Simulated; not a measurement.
# Ga3N3: results and run times by method

Ga3N3 has 6 atoms, and is taken here with a charge of −1 and with spin multiplicity 2. A run at the RPA@PBE/def2-TZVPD level (273 basis functions) needed 14 s, on 4 threads of an Arm Neoverse V2, building on an earlier run. Every run below took under a minute.

Neighbour distances: Ga–Ga 2.60 Å, Ga–N 1.77 to 2.16 Å, N–N 1.14 Å. Single points, run with an electronic-structure code. Settings: unrestricted; no search from other starts. Hardware for each run: 4 threads of an Arm Neoverse V2.

| Method | Basis | Energy (hartree) | Correlation energy (hartree) | Wall time | Notes |
| --- | --- | --- | --- | --- | --- |
| PBE | 6-31G* (138 functions) | −5937.05709 | – | 3.1 s |  |
| revPBE-D4 | def2-TZVPD (273 functions) | −5938.53939 | – | 7.5 s | started from an earlier run |
| r²SCAN-D4 | def2-TZVPD (273 functions) | −5938.85408 | – | 18 s | started from an earlier run |
| LC-ωPBE | def2-TZVPD (273 functions) | −5938.04479 | – | 18 s | started from an earlier run |
| PBE0-D4 | def2-TZVPD (273 functions) | −5938.02225 | – | 23 s | started from an earlier run |
| MP2 | def2-TZVPD (273 functions) | −5934.43776 | −1.23811 | 21 s | 30 frozen orbitals; started from an earlier run |
| RPA@PBE | def2-TZVPD (273 functions) | −5934.94785 | −1.87760 | 14 s | 30 frozen orbitals; started from an earlier run |

No ratio to PBE/6-31G* is drawn for the higher levels, since the runs differ in settings. The highest filled level lies above zero in at least one run, where the extra charge is then held only by the finite basis. ⟨S²⟩ of the unrestricted determinant reaches 0.94, against 0.75 for a pure spin state.

The RPA@PBE/def2-TZVPD run was launched with `dft run in.yaml --threads 4 --pin off --events-out ev --progress --plain --max-ram 4787MiB`.

Times are wall-clock times, each measured once on a shared host, where other jobs can slow it. The program was a development build of December 2026, and later builds may differ in speed. The results hold for the settings shown, and need not be converged.
